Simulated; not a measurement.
# The cost of calculations on C5H7F2O2

C5H7F2O2 (SMILES C[C+]1OCC(C(F)F)O1) has 16 atoms, and is taken here with a charge of +1 and with spin multiplicity 1. A run at the CCSD(T)/def2-SVP level (161 basis functions) finished in 97 s, on 4 threads of an Arm Neoverse V1. Every run below took under five minutes.

Neighbour distances: C–F 1.34 to 1.36 Å, C–O 1.28 to 1.47 Å, C–C 1.46 to 1.53 Å, C–H 1.10 to 1.11 Å. Single points, run with an electronic-structure code. Hardware for each run: 4 threads of an Arm Neoverse V1.
- MP2 (def2-TZVPP, 377 functions; 9 frozen orbitals): 15 s; energy −543.75359 hartree, correlation energy −1.74747 hartree
- CCSD(T) (def2-SVP, 161 functions; 9 frozen orbitals): 97 s; energy −542.83538 hartree, correlation energy −1.47897 hartree

No ratio is drawn from the two times, since the runs differ in settings.

Another geometry was used too. Neighbour distances: C–F 1.34 to 1.35 Å, C–O 1.27 to 1.44 Å, C–C 1.46 to 1.55 Å, C–H 1.09 to 1.10 Å. Single point, computed with an electronic-structure code. Settings: def2-SVP (161 functions); no search from other starts. r²SCAN-D4 took 2.9 s on 4 threads of an Arm Neoverse V1. Result: energy −543.93041 hartree.

The CCSD(T)/def2-SVP run was launched with `dft run input.yaml --threads 4 --pin off --max-ram 7830MiB --events-out events.jsonl --progress --plain --runs-dir runs`.

Times are wall-clock times, each measured once on a shared host, where other jobs can slow it. The times of the program are those of a development build of December 2026. Unless noted, its times include a search for a lower state from other starts. The results hold for the settings shown, and need not be converged.
